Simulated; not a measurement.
RuGe: results and run times by method

RuGe has 2 atoms, and is taken here as neutral and with spin multiplicity 3, which need not be its ground state. A run at the CCSDT(Q)/def2-TZVPP level (104 basis functions) needed 53 s, on one NVIDIA H100 GPU and 2 threads of an AMD EPYC 7R13 (Zen 3). Every run below took under five minutes.

No bond of normal length joins Ru and Ge, which come within 5.87 Å. The geometry need not be a minimum. Single points, computed with an electronic-structure code. Settings: def2-TZVPP (104 functions); core potential.

Method          Energy (hartree)  Correlation energy (hartree)  Dipole (D)  Wall time  Hardware                                            Notes
PBE             −2171.42063       –                             –           21 s       1 × NVIDIA H100 + 2 threads, AMD EPYC 7R13 (Zen 3)  unrestricted
r²SCAN          −2171.74251       –                             0.57        67 s       1 × NVIDIA H100 + 2 threads, AMD EPYC 7R13 (Zen 3)  unrestricted; also forces
HF              −2169.44461       –                             –           1.8 min    1 thread, AMD EPYC 7R13 (Zen 3)                     unrestricted
B3LYP           −2171.80501       –                             –           8.0 s      1 × NVIDIA H100 + 2 threads, AMD EPYC 7R13 (Zen 3)  unrestricted
PBE0            −2171.45068       –                             0.14        5.5 s      1 × NVIDIA H100 + 2 threads, AMD EPYC 7R13 (Zen 3)  unrestricted; also forces
ωB97X-V         −2171.46741       –                             –           69 s       1 × NVIDIA H100 + 2 threads, AMD EPYC 7R13 (Zen 3)  unrestricted
B2PLYP          −2171.12782       –                             –           33 s       1 × NVIDIA H100 + 2 threads, AMD EPYC 7R13 (Zen 3)  18 frozen orbitals; unrestricted
RPA@PBE         −2169.84421       −0.44182                      –           32 s       1 × NVIDIA H100 + 2 threads, AMD EPYC 7R13 (Zen 3)  18 frozen orbitals; unrestricted
SC-NEVPT2(4,4)  −2169.62058       –                             –           14 s       1 × NVIDIA H100 + 2 threads, AMD EPYC 7R13 (Zen 3)  frozen core; restricted open-shell
CCSD(T)         −2169.70217       −0.25756                      –           24 s       1 × NVIDIA H100 + 2 threads, AMD EPYC 7R13 (Zen 3)  18 frozen orbitals; unrestricted; also forces
CCSDT(Q)        −2169.70308       −0.25847                      –           53 s       1 × NVIDIA H100 + 2 threads, AMD EPYC 7R13 (Zen 3)  18 frozen orbitals; unrestricted

No ratio to PBE is drawn for the higher levels, because of different settings or searches for a lower state. ⟨S²⟩ of the unrestricted determinant reaches 4.03, against 2.00 for a pure spin state. CCSDT(Q) lies 0.91 millihartree below CCSD(T).

Another geometry was used too. Neighbour distances: Ru–Ge 2.19 Å. The geometry need not be a minimum. Single points, run with an electronic-structure code. Settings: unrestricted; core potential.

Method  Basis                       Energy (hartree)  Correlation energy (hartree)  Wall time  Hardware                                             Notes
PBE     def2-TZVPP (104 functions)  −2171.57143       –                             3.3 s      1 × NVIDIA H100 + 2 threads, AMD EPYC 7R13 (Zen 3)
MP2     def2-SVP (63 functions)     −2169.37199       −0.20981                      39 s       1 thread, Intel Xeon Platinum 8259CL (Cascade Lake)  18 frozen orbitals; also forces

No cost ratio is given, since the runs differ in hardware and settings. ⟨S²⟩ of the unrestricted determinant reaches 3.86, against 2.00 for a pure spin state.

The CCSDT(Q)/def2-TZVPP run was launched with:
    dft run in.yaml --threads 2 --pin off --events-out ev --progress --plain --max-ram 16896MiB --backend cuda --devices 0, --max-vram 18GiB

Times are wall-clock times, each measured once on a shared host, where other jobs can slow it. Other jobs may have used the GPU too. The program was a development build of December 2026, and later builds may differ in speed. Unless noted, its times include a search for a lower state from other starts. The results hold for the settings shown, and need not be converged.
